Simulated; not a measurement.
# C12H20F6N2O4S2: results and run times by method

C12H20F6N2O4S2 (SMILES CCCC[N+]1(C)CCCC1.O=S1(=O)[N-]S(=O)(=O)C(F)(F)C(F)(F)C1(F)F) has 46 atoms, and is taken here as neutral and with spin multiplicity 1. A run at the RPA@PBE/def2-SVP level (472 basis functions) took 8.0 s, on one NVIDIA H100 GPU and 2 threads of an AMD EPYC 7R13 (Zen 3), building on an earlier run.

Neighbour distances include: S–O 1.48 to 1.49 Å, N–S 1.64 to 1.65 Å, C–S 1.90 Å, C–F 1.35 to 1.36 Å. No bond of normal length joins C9H20N and C3F6NO4S2, which come within 2.15 Å. Single points, computed with an electronic-structure code. Each run used one NVIDIA H100 GPU and 2 threads of an AMD EPYC 7R13 (Zen 3).

| Method | Basis | Energy (hartree) | Correlation energy (hartree) | HOMO–LUMO gap (eV) | Dipole (D) | Wall time | Notes |
| --- | --- | --- | --- | --- | --- | --- | --- |
| PBE-D4 | def2-TZVP (938 functions) | −2273.84771 | – | 5.26 | – | 8.0 s | no search from other starts; density fitting; started from an earlier run |
| B97M-V | def2-TZVP (938 functions) | −2275.21469 | – | 5.80 | – | 11 s | no search from other starts; density fitting; started from an earlier run |
| r²SCAN-D4 | def2-TZVP (938 functions) | −2274.99177 | – | 5.97 | – | 8.6 s | no search from other starts; density fitting; started from an earlier run |
| HF | 6-31G (282 functions) | −2264.75408 | – | 15.63 | – | 2.8 s | no search from other starts |
| B3LYP-D4 | def2-TZVP (938 functions) | −2275.82214 | – | 7.09 | – | 6.5 s | no search from other starts; density fitting; started from an earlier run |
| PBE0-D4 | def2-TZVP (938 functions) | −2273.92787 | – | 7.65 | 13.40 | 10 s | no search from other starts; density fitting; started from an earlier run; also forces |
| ωB97M-V | def2-mTZVP (580 functions) | −2275.04007 | – | – | 13.49 | 12 s | density fitting; also forces |
| MP2 | def2-SVP (472 functions) | −2268.57704 | −4.17307 | – | – | 5.5 s | 34 frozen orbitals; no search from other starts; started from an earlier run |
| RPA@PBE | def2-SVP (472 functions) | −2270.50419 | −6.37409 | – | – | 8.0 s | 34 frozen orbitals; no search from other starts; started from an earlier run |

No ratio to PBE-D4/def2-TZVP is drawn for the higher levels, because of different settings or a start from an earlier run.

The RPA@PBE/def2-SVP run was launched with `dft run in.yaml --threads 2 --pin off --events-out ev --progress --plain --max-ram 22528MiB --backend cuda --devices 0, --max-vram 18GiB`.

Times are wall-clock times, each measured once on a host shared with other jobs, which makes it rough. Other jobs may have used the GPU too. The times of the program are those of a development build of December 2026. Unless noted, its times include a search for a lower state from other starts. Results belong to these settings; their convergence is not shown here.
